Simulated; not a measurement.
# C2H2GeN2 at 3 levels of theory: results, times and hardware

C2H2GeN2 has 7 atoms, and is taken here as neutral and with spin multiplicity 3, which need not be its ground state. A run at the PBE0-D4/def2-TZVP level (184 basis functions) finished in 24 s, on 2 threads of an Arm Neoverse V2. Every run below took under a minute.

Neighbour distances: Ge–C 1.92 Å, C–N 1.16 Å, Ge–H 1.52 Å. Single points, computed with an electronic-structure code. Settings: def2-TZVP (184 functions); unrestricted; no search from other starts. Each run used 2 threads of an Arm Neoverse V2.
- PBE-D4 (started from an earlier run): 12 s; energy −2263.19962 hartree
- r²SCAN-D4 (started from an earlier run): 21 s; energy −2263.62528 hartree
- PBE0-D4: 24 s; energy −2263.25415 hartree

No ratio to PBE-D4 is drawn for r²SCAN-D4 or PBE0-D4, because of different settings or a start from an earlier run.

The PBE0-D4 run was launched with `dft run in.yaml --threads 2 --pin off --events-out ev --progress --plain --max-ram 4352MiB`.

Times are wall-clock times, each measured once on a shared host, where other jobs can slow it. The times of the program are those of a development build of December 2026. The results hold for the settings shown, and need not be converged.
